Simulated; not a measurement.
# How long does CCSD(T) take for CH7N2OSc?

CH7N2OSc has 12 atoms, and is taken here as neutral and with spin multiplicity 1. A run at the CCSD(T)/def2-SVP level (122 basis functions) finished in 26 s, on 2 threads of an Arm Neoverse V2. Every run below took under a minute.

Neighbour distances include: Sc–O 2.13 Å, Sc–N 1.97 to 1.99 Å, Sc–C 2.18 Å, C–O 1.25 Å. Single points, run with an electronic-structure code. Each run used 2 threads of an Arm Neoverse V2.

| Method | Basis | Energy (hartree) | Correlation energy (hartree) | Wall time | Notes |
| --- | --- | --- | --- | --- | --- |
| MP2 | def2-TZVPP (286 functions) | −986.76965 | −1.15673 | 9.9 s | 9 frozen orbitals |
| CCSD(T) | def2-SVP (122 functions) | −986.21568 | −0.98221 | 26 s | 9 frozen orbitals |

No ratio is drawn from the two times, since the runs differ in settings.

The CCSD(T)/def2-SVP run was launched with `dft run input.yaml --threads 2 --pin off --max-ram 5220MiB --events-out events.jsonl --progress --plain --runs-dir runs`.

Each time is the wall time of a single run on a host shared with other jobs, which makes it rough. The times of the program are those of a development build of December 2026. Unless noted, its times include a search for a lower state from other starts. The results hold for the settings shown, and need not be converged.
